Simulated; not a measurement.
# Timings for Mo3Te14: PBE, PBE0 and more

Mo3Te14 has 17 atoms, and is taken here with a charge of +1 and with spin multiplicity 2. A run at the PBE0-D4/def2-SVP level (457 basis functions) finished in 47 s, on one NVIDIA H100 GPU and 2 threads of an AMD EPYC 7R13 (Zen 3). Every run below took under a minute.

Neighbour distances: Te–Te 2.70 to 3.24 Å, Mo–Te 2.70 to 2.81 Å, Mo–Mo 2.89 to 2.96 Å. Single points, computed with an electronic-structure code. Settings: def2-SVP (457 functions); unrestricted; no search from other starts; density fitting; core potential. Each run used one NVIDIA H100 GPU and 2 threads of an AMD EPYC 7R13 (Zen 3).
- LDA (started from an earlier run): 8.0 s; energy −3951.86225 hartree
- PBE-D4 (started from an earlier run): 14 s; energy −3957.59176 hartree
- r²SCAN-D4 (started from an earlier run): 26 s; energy −3959.00530 hartree
- CAM-B3LYP-D4 (started from an earlier run): 22 s; energy −3957.04443 hartree
- PBE0-D4: 47 s; energy −3957.59384 hartree

No ratio to PBE-D4 is drawn for r²SCAN-D4, CAM-B3LYP-D4 or PBE0-D4, because of different settings or a start from an earlier run. ⟨S²⟩ of the unrestricted determinant reaches 1.19, against 0.75 for a pure spin state.

The PBE0-D4 run was launched with `dft run in.yaml --threads 2 --pin off --events-out ev --progress --plain --max-ram 22528MiB --backend cuda --devices 0, --max-vram 18GiB`.

Each time is the wall time of a single run on a host shared with other jobs, which makes it rough. Other jobs may have used the GPU too. The program was a development build of December 2026, and later builds may differ in speed. Results belong to these settings; their convergence is not shown here.
